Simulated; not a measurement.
How long does r²SCAN take for TaSi2?

The system is a crystal of composition TaSi2. A run at the r²SCAN level (6 atoms, 8×8×8 k mesh) took 12 s, on 1 thread of an AMD EPYC 9R45 (Zen 5). Every run below took under five minutes.

Cell: 6 atoms, space group Fddd, edges of 6.081, 4.951 and 4.897 Å, angles of 76.3°, 52.3° and 51.5°, 14.79 Å³ per atom. Single points with forces and stress, computed with an electronic-structure code. Settings: an 8×8×8 k mesh; no spin polarisation. Hardware for each run: 1 thread of an AMD EPYC 9R45 (Zen 5).

Method  Basis        Gap (eV)  Pressure (GPa)  Largest force (eV/Å)  Wall time  Notes
PBE     PAW, 420 eV  none      0.0             0.002                 76 s       also bands on a path, DOS, Bader charges, populations and fields on a grid
r²SCAN  PAW, 500 eV  none      −3.2            0.074                 12 s

No ratio is drawn from the two times, since the runs differ in settings.

The r²SCAN run was launched with:
    dft run input.yaml --threads 1 --pin off --max-ram 2560MiB --backend cpu --events-out ev --progress --plain --runs-dir out

Times are wall-clock times, each measured once on a host shared with other jobs, which makes it rough. The times of the program are those of a development build of December 2026. The results hold for the settings shown, and need not be converged.
